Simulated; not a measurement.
# What LDA and RPA@PBE cost for Co2F4

Co2F4 has 6 atoms, and is taken here as neutral and with spin multiplicity 7, which need not be its ground state. A run at the RPA@PBE/def2-TZVP level (214 basis functions) took 27 s, on 4 threads of an Arm Neoverse V2, building on an earlier run. Every run below took under five minutes.

Neighbour distances: Co–Co 2.94 Å, Co–F 1.75 to 1.93 Å. Single points, run with an electronic-structure code. Settings: unrestricted; no search from other starts. Each run used 4 threads of an Arm Neoverse V2.

| Method | Basis | Energy (hartree) | Correlation energy (hartree) | Wall time | Notes |
| --- | --- | --- | --- | --- | --- |
| LDA | def2-TZVP (214 functions) | −3157.64322 | – | 7.0 s | started from an earlier run |
| BLYP-D4 | def2-TZVP (214 functions) | −3165.43482 | – | 18 s | started from an earlier run |
| r²SCAN-D4 | def2-TZVP (214 functions) | −3165.11012 | – | 51 s | started from an earlier run |
| HF | 6-31G (90 functions) | −3160.38115 | – | 5.5 s |  |
| B3LYP-D4 | 6-31G (90 functions) | −3164.74785 | – | 7.5 s |  |
| PBE0-D4 | def2-TZVP (214 functions) | −3164.44983 | – | 37 s | started from an earlier run |
| MP2 | def2-TZVP (214 functions) | −3162.93112 | −1.95227 | 79 s | 14 frozen orbitals; started from an earlier run |
| RPA@PBE | def2-TZVP (214 functions) | −3163.65056 | −2.97650 | 27 s | 14 frozen orbitals; started from an earlier run |

With matching settings and hardware, B3LYP-D4/6-31G took about 1.4 times as long as HF/6-31G. No ratio to HF/6-31G is drawn for PBE0-D4/def2-TZVP, MP2/def2-TZVP or RPA@PBE/def2-TZVP, since the runs differ in settings.

The RPA@PBE/def2-TZVP run was launched with `dft run in.yaml --threads 4 --pin off --events-out ev --progress --plain --max-ram 4787MiB`.

Each time is the wall time of a single run on a shared host, where other jobs can slow it. The program was a development build of December 2026, and later builds may differ in speed. The results hold for the settings shown, and need not be converged.
